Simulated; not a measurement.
# How long does CCSD(T) take for CH4Al2Si?

CH4Al2Si has 8 atoms, and is taken here as neutral and with spin multiplicity 1. A run at the CCSD(T)/def2-TZVPP level (213 basis functions) needed 58 s, on 2 threads of an Arm Neoverse V1. Every run below took under a minute.

Neighbour distances include: Al–Si 2.46 Å, Si–C 1.80 Å, Al–C 1.83 to 1.90 Å, Si–H 1.49 to 1.61 Å. Single points, computed with an electronic-structure code. Settings: def2-TZVPP (213 functions). Hardware for each run: 2 threads of an Arm Neoverse V1.

| Method | Energy (hartree) | Correlation energy (hartree) | HOMO–LUMO gap (eV) | Wall time | Notes |
| --- | --- | --- | --- | --- | --- |
| PBE-D4 | −814.35397 | – | – | 3.4 s |  |
| r²SCAN-D4 | −814.71838 | – | – | 7.5 s |  |
| B3LYP-D4 | −814.90637 | – | – | 4.2 s |  |
| PBE0-D4 | −814.42957 | – | 3.92 | 4.9 s |  |
| ωB97M-V | −814.75060 | – | – | 15 s |  |
| CCSD(T) | −813.41425 | −0.48995 | – | 58 s | 16 frozen orbitals |

With matching settings and hardware, r²SCAN-D4 took about 2.2 times as long as PBE-D4, ωB97M-V about 4.5 times and CCSD(T) about 17 times.

The CCSD(T) run was launched with `dft run in.yaml --threads 2 --pin off --events-out ev --progress --plain --max-ram 4352MiB`.

Each time is the wall time of a single run on a shared host, where other jobs can slow it. The program was a development build of December 2026, and later builds may differ in speed. Unless noted, its times include a search for a lower state from other starts. Results belong to these settings; their convergence is not shown here.
